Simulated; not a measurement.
# What PBE and HSE06 cost for AlGe40H24O8Cl3

The system is a slab of composition AlGe40H24O8Cl3. A run at the HSE06-D3(BJ) level (76 atoms, 1×1×1 k mesh) finished in 34 s, on one NVIDIA H100 GPU and 4 threads of an AMD EPYC 7R13 (Zen 3). Every run below took under a minute.

Cell: 76 atoms, edges of 11.316, 11.316 and 24.327 Å, angles of 90°. Single points, computed with an electronic-structure code. Settings: a 1×1×1 k mesh; no spin polarisation. Hardware for each run: one NVIDIA H100 GPU and 4 threads of an AMD EPYC 7R13 (Zen 3).
- LDA (plane waves to 420 eV with PAW; also forces): 8.8 s; gap 1.13 eV, largest force 0.807 eV/Å
- PBE-D3(BJ) (plane waves to 420 eV with PAW; also forces): 6.9 s; gap 1.26 eV, largest force 0.274 eV/Å
- r²SCAN+rVV10 (plane waves to 500 eV with PAW; also forces): 17 s; gap 1.52 eV, largest force 0.575 eV/Å
- HSE06-D3(BJ) (plane waves to 420 eV with PAW): 34 s; gap 2.00 eV

No ratio to PBE-D3(BJ) is drawn for r²SCAN+rVV10 or HSE06-D3(BJ), since the runs differ in settings. The gap is 0.74 eV wider with HSE06-D3(BJ) than with PBE-D3(BJ).

Times are wall-clock times, each measured once on a host shared with other jobs, which makes it rough. Other jobs may have used the GPU too. The program was a development build of December 2026, and later builds may differ in speed. Gaps lie between the cell's highest filled and lowest empty level on the k mesh. The results hold for the settings shown, and need not be converged.
